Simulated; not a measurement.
# CHAlF2O: results and run times by method

CHAlF2O (SMILES O=[CH][Al]([F])[F]) has 6 atoms, and is taken here as neutral and with spin multiplicity 1. A run at the r²SCAN-D4/def2-SVP level (79 basis functions) finished in 5.4 s, on 1 thread of an AMD EPYC (Zen 3). Every run below took under ten seconds.

Neighbour distances: Al–F 1.64 to 1.65 Å, Al–C 2.05 Å, C–O 1.19 Å, C–H 1.12 Å. Single points, computed with an electronic-structure code. Hardware for each run: 1 thread of an AMD EPYC (Zen 3).

| Method | Basis | Energy (hartree) | Wall time | Notes |
| --- | --- | --- | --- | --- |
| r²SCAN-D4 | def2-SVP (79 functions) | −555.67084 | 5.4 s | no search from other starts |
| HF | STO-3G (30 functions) | −546.96573 | 0.81 s |  |

No cost ratio is given, since the runs differ in settings.

The r²SCAN-D4/def2-SVP run was launched with `dft run input.yaml --threads 1 --pin off --max-ram 2610MiB --events-out events.jsonl --progress --plain --runs-dir runs`.

Each time is the wall time of a single run on a shared host, where other jobs can slow it. The times of the program are those of a development build of December 2026. Unless noted, its times include a search for a lower state from other starts. Results belong to these settings; their convergence is not shown here.
